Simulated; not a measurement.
C3H5BO: results and run times by method

C3H5BO has 10 atoms, and is taken here as neutral and with spin multiplicity 3, which need not be its ground state. A run at the PBE0-DH/cc-pVDZ level (95 basis functions) finished in 10 s, on 2 threads of an Arm Neoverse V2. Every run below took under a minute.

Neighbour distances include: C–O 1.40 Å, B–O 1.38 Å, C–C 1.32 to 1.51 Å, B–C 1.58 to 1.98 Å. Single point, run with an electronic-structure code. Settings: cc-pVDZ (95 functions); unrestricted. PBE0-DH (5 frozen orbitals) took 10 s on 2 threads of an Arm Neoverse V2. Result: energy −216.96310 hartree.

Another geometry was used too. Neighbour distances include: C–O 1.38 Å, B–O 1.41 Å, C–C 1.38 to 1.53 Å, B–C 1.62 to 1.96 Å. The geometry need not be a minimum. Single point, run with an electronic-structure code. Settings: 6-31G (55 functions); unrestricted. r²SCANh-D4 took 3.5 s on 2 threads of an Arm Neoverse V2. Result: energy −217.02237 hartree.

The PBE0-DH/cc-pVDZ run was launched with:
    dft run in.yaml --threads 2 --pin off --events-out ev --progress --plain --max-ram 4352MiB

Times are wall-clock times, each measured once on a shared host, where other jobs can slow it. The times of the program are those of a development build of December 2026. Unless noted, its times include a search for a lower state from other starts. Results belong to these settings; their convergence is not shown here.
